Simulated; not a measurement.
# Timings for C3H7Cl2In: PBE, CCSD(T) and more

C3H7Cl2In has 13 atoms, and is taken here with a charge of +1 and with spin multiplicity 2. A run at the CCSD(T)/def2-SVP level (139 basis functions) finished in 12 s, on one NVIDIA H100 GPU and 2 threads of an AMD EPYC 7R13 (Zen 3), building on an earlier run. Every run below took under a minute.

Neighbour distances: In–Cl 2.36 Å, In–C 2.16 Å, C–C 1.53 Å, C–H 1.10 Å. Single points, run with an electronic-structure code. Settings: unrestricted; no search from other starts; core potential.
- PBE-D4 (def2-TZVP, 259 functions; started from an earlier run): 10 s on 2 threads of an AMD EPYC 7R13 (Zen 3); energy −1228.36559 hartree
- PBE0-D4 (def2-TZVP, 259 functions): 22 s on 2 threads of an AMD EPYC 7R13 (Zen 3); energy −1228.44555 hartree
- PBE-QIDH (def2-TZVP, 259 functions; 17 frozen orbitals; started from an earlier run): 23 s on 2 threads of an AMD EPYC 7R13 (Zen 3); energy −1228.02917 hartree
- CCSD(T) (def2-SVP, 139 functions; 17 frozen orbitals; started from an earlier run): 12 s on one NVIDIA H100 GPU and 2 threads of an AMD EPYC 7R13 (Zen 3); energy −1226.13260 hartree, correlation energy −0.85728 hartree

No ratio to PBE-D4/def2-TZVP is drawn for PBE0-D4/def2-TZVP, PBE-QIDH/def2-TZVP or CCSD(T)/def2-SVP, because of different hardware or settings or a start from an earlier run.

The CCSD(T)/def2-SVP run was launched with `dft run in.yaml --threads 2 --pin off --events-out ev --progress --plain --max-ram 32768MiB --backend cuda --devices 0, --max-vram 18GiB`.

Each time is the wall time of a single run on a host shared with other jobs, which makes it rough. Other jobs may have used the GPU too. The times of the program are those of a development build of December 2026. The results hold for the settings shown, and need not be converged.
